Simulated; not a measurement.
# C3H3NaZn at 2 levels of theory: results, times and hardware

C3H3NaZn has 8 atoms, and is taken here as neutral and with spin multiplicity 1. A run at the r²SCAN-D4/def2-SVP level (103 basis functions) took 3.9 s, on 2 threads of an Intel Xeon at 2.5 GHz (Skylake/Cascade Lake). Every run below took under ten seconds.

Neighbour distances include: Na–Zn 2.62 Å, Zn–C 2.43 Å, Na–C 2.20 Å, C–C 1.22 to 1.47 Å. Single points, run with an electronic-structure code. Each run used 2 threads of an Intel Xeon at 2.5 GHz (Skylake/Cascade Lake).

| Method | Basis | Energy (hartree) | HOMO–LUMO gap (eV) | Wall time | Notes |
| --- | --- | --- | --- | --- | --- |
| r²SCAN-D4 | def2-SVP (103 functions) | −2057.21467 | 2.68 | 3.9 s | no search from other starts |
| HF | STO-3G (45 functions) | −2030.96625 | – | 3.3 s |  |

No cost ratio is given, since the runs differ in settings.

The r²SCAN-D4/def2-SVP run was launched with `dft run input.yaml --threads 2 --pin off --max-ram 4350MiB --events-out events.jsonl --progress --plain --runs-dir runs`.

Times are wall-clock times, each measured once on a shared host, where other jobs can slow it. The program was a development build of December 2026, and later builds may differ in speed. Unless noted, its times include a search for a lower state from other starts. Results belong to these settings; their convergence is not shown here.
